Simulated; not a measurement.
# The cost of calculations on K2PtF6

The system is a crystal of composition K2PtF6. A relaxation of cell and atoms at the r²SCAN level (9 atoms, 6×6×6 k mesh) needed 1.9 min, on 1 thread of an Arm Neoverse V2. Every run below took under five minutes.

Starting cell: 9 atoms, space group P-3m1, edges of 5.919, 5.919 and 4.744 Å, angles of 90°, 90° and 120°, 15.99 Å³ per atom. Relaxations of cell and atoms, computed with an electronic-structure code. Settings: a 6×6×6 k mesh; no spin polarisation.
- PBE (plane waves to 420 eV with PAW): 44 s on 1 thread of an Arm Neoverse V1; relaxed volume 16.04 Å³/atom, gap 2.54 eV
- r²SCAN (plane waves to 500 eV with PAW): 1.9 min on 1 thread of an Arm Neoverse V2; relaxed volume 14.66 Å³/atom, gap 3.17 eV

No ratio is drawn from the two times, since the runs differ in hardware and settings.

The r²SCAN run was launched with `dft run input.yaml --threads 1 --pin off --max-ram 2560MiB --backend cpu --events-out ev --progress --plain --runs-dir out`.

Each time is the wall time of a single run on a shared host, where other jobs can slow it. The program was a development build of December 2026, and later builds may differ in speed. Gaps are read on the k mesh, which can miss the band edges. The results hold for the settings shown, and need not be converged.
